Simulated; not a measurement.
# What r²SCAN and BHLYP cost for C2H4F2O

C2H4F2O (SMILES OC(F)CF) has 9 atoms, and is taken here as neutral and with spin multiplicity 3, which need not be its ground state. A run at the BHLYP-D3(BJ)/def2-TZVPD level (230 basis functions) took 20 s, on 2 threads of an Arm Neoverse V2. Every run below took under a minute.

Neighbour distances include: C–F 1.38 Å, C–O 1.37 Å, C–C 1.51 Å, O–H 0.97 Å. Single point, computed with an electronic-structure code. Settings: def2-TZVPD (230 functions); unrestricted. BHLYP-D3(BJ) took 20 s on 2 threads of an Arm Neoverse V2. Result: energy −353.22565 hartree.

Another geometry was used too. Neighbour distances include: C–F 1.37 to 1.39 Å, C–O 1.36 Å, C–C 1.53 Å, O–H 0.97 Å. Single point, run with an electronic-structure code. Settings: def2-SVP (90 functions); unrestricted; no search from other starts. r²SCAN-D4 took 5.7 s on 1 thread of an Arm Neoverse V2. Result: energy −352.77472 hartree.

The BHLYP-D3(BJ)/def2-TZVPD run was launched with `dft run in.yaml --threads 2 --pin off --events-out ev --progress --plain --max-ram 4352MiB`.

Each time is the wall time of a single run on a host shared with other jobs, which makes it rough. The times of the program are those of a development build of December 2026. Unless noted, its times include a search for a lower state from other starts. The results hold for the settings shown, and need not be converged.
